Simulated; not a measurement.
# C2H9InSi at 2 levels of theory: results, times and hardware

C2H9InSi has 13 atoms, and is taken here with a charge of +1 and with spin multiplicity 2. A run at the ωB97X/STO-3G level (55 basis functions) took 20 s, on 4 threads of an Arm Neoverse V1. Every run below took under a minute.

Neighbour distances include: In–C 2.18 Å, Si–C 1.87 Å, C–C 1.53 Å, In–H 1.73 Å. Single points, computed with an electronic-structure code. Settings: unrestricted. Each one ran with 4 threads of an Arm Neoverse V1.
- BLYP-D3(BJ)-ATM (def2-SVPD, 168 functions; core potential): 8.5 s; energy −560.64239 hartree
- ωB97X (STO-3G, 55 functions; also forces): 20 s; energy −6051.55706 hartree

No ratio is drawn from the two times, since the runs differ in settings.

The ωB97X/STO-3G run was launched with `dft run in.yaml --threads 4 --pin off --events-out ev --progress --plain --max-ram 10444MiB`.

Times are wall-clock times, each measured once on a shared host, where other jobs can slow it. The program was a development build of December 2026, and later builds may differ in speed. Unless noted, its times include a search for a lower state from other starts. Results belong to these settings; their convergence is not shown here.
